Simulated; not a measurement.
# What HF and r²SCAN cost for CH6FNSn

CH6FNSn has 10 atoms, and is taken here as neutral and with spin multiplicity 1. A run at the r²SCAN-D4/def2-SVP level (98 basis functions) finished in 1.2 s, on 2 threads of an Arm Neoverse V2. Every run below took under ten seconds.

Neighbour distances: Sn–F 2.07 Å, Sn–N 2.05 Å, N–H 1.01 Å, C–H 1.08 to 1.09 Å. No bond of normal length joins CH4 and SnNH2F, which come within 3.06 Å. Single points, computed with an electronic-structure code. Hardware for each run: 2 threads of an Arm Neoverse V2.
- r²SCAN-D4 (def2-SVP, 98 functions; no search from other starts; core potential): 1.2 s; energy −410.48048 hartree
- HF (STO-3G, 48 functions): 0.30 s; energy −6155.93644 hartree

No cost ratio is given, since the runs differ in settings.

The r²SCAN-D4/def2-SVP run was launched with `dft run input.yaml --threads 2 --pin off --max-ram 4350MiB --events-out events.jsonl --progress --plain --runs-dir runs`.

Times are wall-clock times, each measured once on a host shared with other jobs, which makes it rough. The times of the program are those of a development build of December 2026. Unless noted, its times include a search for a lower state from other starts. The results hold for the settings shown, and need not be converged.
